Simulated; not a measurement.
# SiN2H4Br2: results and run times by method

SiN2H4Br2 (SMILES N[Si](N)(Br)Br) has 9 atoms, and is taken here as neutral and with spin multiplicity 1. A run at the CCSD(T)/def2-TZVPP level (256 basis functions) needed 8.6 min, on 4 threads of an Arm Neoverse V1. Every run below took under ten minutes.

Neighbour distances: Si–Br 2.23 Å, Si–N 1.69 Å, N–H 1.01 Å. Single points, run with an electronic-structure code. Hardware for each run: 4 threads of an Arm Neoverse V1.

| Method | Basis | Energy (hartree) | Correlation energy (hartree) | HOMO–LUMO gap (eV) | Dipole (D) | Wall time | Notes |
| --- | --- | --- | --- | --- | --- | --- | --- |
| LDA | def2-TZVPP (256 functions) | −5540.78189 | – | 5.65 | – | 1.9 s |  |
| revPBE-D4 | def2-TZVPP (256 functions) | −5549.43812 | – | 5.76 | – | 3.1 s |  |
| B97M-V | def2-TZVPP (256 functions) | −5548.94084 | – | 6.53 | – | 15 s |  |
| r²SCAN-D4 | def2-TZVPP (256 functions) | −5549.84738 | – | 6.45 | 2.52 | 7.0 s | also forces |
| HSE06-D4 | def2-TZVPP (256 functions) | −5549.12061 | – | 7.23 | – | 6.5 s |  |
| PBE0-D4 | def2-TZVPP (256 functions) | −5549.12419 | – | 8.00 | – | 6.0 s |  |
| ωB97X-V | def2-TZVPP (256 functions) | −5549.40637 | – | 12.45 | – | 13 s |  |
| PBE-QIDH | def2-TZVPP (256 functions) | −5548.40310 | – | – | – | 11 s | 25 frozen orbitals |
| MP2 | def2-QZVPP (482 functions) | −5547.12685 | −1.77229 | – | – | 39 s | 25 frozen orbitals |
| RPA@PBE | def2-TZVPP (256 functions) | −5546.84988 | −1.67383 | – | – | 8.5 s | 25 frozen orbitals |
| CCSD(T) | def2-TZVPP (256 functions) | −5546.40112 | −1.16013 | – | – | 8.6 min | 25 frozen orbitals |

At the same numerical settings on the same kind of machine, PBE-QIDH/def2-TZVPP took about 5.7 times as long as LDA/def2-TZVPP, RPA@PBE/def2-TZVPP about 4.6 times and CCSD(T)/def2-TZVPP about 280 times. No ratio to LDA/def2-TZVPP is drawn for r²SCAN-D4/def2-TZVPP or MP2/def2-QZVPP, since the runs differ in settings.

The CCSD(T)/def2-TZVPP run was launched with `dft run in.yaml --threads 4 --pin off --events-out ev --progress --plain --max-ram 11315MiB`.

Times are wall-clock times, each measured once on a host shared with other jobs, which makes it rough. The times of the program are those of a development build of December 2026. Unless noted, its times include a search for a lower state from other starts. Results belong to these settings; their convergence is not shown here.
